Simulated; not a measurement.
# What PBE and RPA@PBE cost for C18H18FeN3O6

C18H18FeN3O6 has 46 atoms, and is taken here as neutral and with spin multiplicity 4, which need not be its ground state. A run at the RPA@PBE/def2-SVP level (499 basis functions) took 15 s, on one NVIDIA H100 GPU and 2 threads of an AMD EPYC 7R13 (Zen 3), building on an earlier run.

Neighbour distances include: Fe–O 1.91 to 2.07 Å, C–O 1.26 to 1.28 Å, C–N 1.18 Å, C–C 1.43 to 1.51 Å. Single points, run with an electronic-structure code. Settings: unrestricted; no search from other starts; started from an earlier run. Each run used one NVIDIA H100 GPU and 2 threads of an AMD EPYC 7R13 (Zen 3).

| Method | Basis | Energy (hartree) | Correlation energy (hartree) | Wall time | Notes |
| --- | --- | --- | --- | --- | --- |
| PBE-D4 | def2-TZVP (990 functions) | −2574.99757 | – | 15 s | density fitting |
| r²SCAN-D4 | def2-TZVP (990 functions) | −2576.01483 | – | 25 s | density fitting |
| HF | def2-TZVP (990 functions) | −2567.64015 | – | 21 s | density fitting |
| B3LYP-D4 | def2-TZVP (990 functions) | −2576.82041 | – | 18 s | density fitting |
| PBE0-D4 | def2-TZVP (990 functions) | −2574.99878 | – | 17 s | density fitting |
| r²SCANh-D4 | def2-TZVP (990 functions) | −2575.90537 | – | 23 s | density fitting |
| MP2 | def2-SVP (499 functions) | −2570.20403 | −4.21497 | 16 s | 32 frozen orbitals |
| RPA@PBE | def2-SVP (499 functions) | −2572.23259 | −6.67677 | 15 s | 32 frozen orbitals |

No ratio to PBE-D4/def2-TZVP is drawn for the higher levels, because of different settings or a start from an earlier run. ⟨S²⟩ of the unrestricted determinant reaches 4.07, against 3.75 for a pure spin state.

The RPA@PBE/def2-SVP run was launched with `dft run in.yaml --threads 2 --pin off --events-out ev --progress --plain --max-ram 22528MiB --backend cuda --devices 0, --max-vram 18GiB`.

Each time is the wall time of a single run on a shared host, where other jobs can slow it. Other jobs may have used the GPU too. The program was a development build of December 2026, and later builds may differ in speed. The results hold for the settings shown, and need not be converged.
